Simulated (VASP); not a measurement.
# RuRh2: results and run times by method

The system is a crystal of composition RuRh2. A run at the HSE06 level (6 atoms, 3×3×3 k mesh) took 65 min in VASP, with 4 MPI ranks on an Intel Xeon Platinum 8375C (Ice Lake).

Cell: 6 atoms, space group I4/mcm, edges of 4.579 Å, angles of 106.5°, 106.5° and 115.6°, 12.21 Å³ per atom. Single point with forces, stress and populations, computed with VASP 6.6.1. Settings: plane waves to 400 eV with PAW (Rh_pv, Ru_pv); a 3×3×3 k mesh; spin-polarised. HSE06 took 65 min with 4 MPI ranks on an Intel Xeon Platinum 8375C (Ice Lake). Result: no gap, pressure 72.7 GPa, largest force 2.521 eV/Å.

The forces show that the atoms are well away from equilibrium. The time of HSE06 includes a first step with PBE, which took 25 s.

Another cell: 6 atoms, space group I4/mcm, edges of 4.470 Å, angles of 106.5°, 106.5° and 115.6°, 11.36 Å³ per atom. Single point with forces, stress and populations, run with VASP 6.6.1. Settings: plane waves to 520 eV with PAW (Rh_pv, Ru_pv); a 5×5×5 k mesh; spin-polarised. r²SCAN took 3.8 min with 1 MPI rank on an Intel Xeon 6975P-C (Granite Rapids). Result: no gap, pressure 133.5 GPa, largest force 3.811 eV/Å.

The forces show that the atoms are well away from equilibrium. The time of r²SCAN includes a first step with PBE, which took 52 s.

Each step of the HSE06 run was launched with `mpirun -np 4 vasp_std > vasp.out`.

Each time is the wall time of a single run on a shared host, where other jobs can slow it. The 3×3×3 mesh is coarse, and a denser one would cost more. The results hold for the settings shown, and need not be converged.
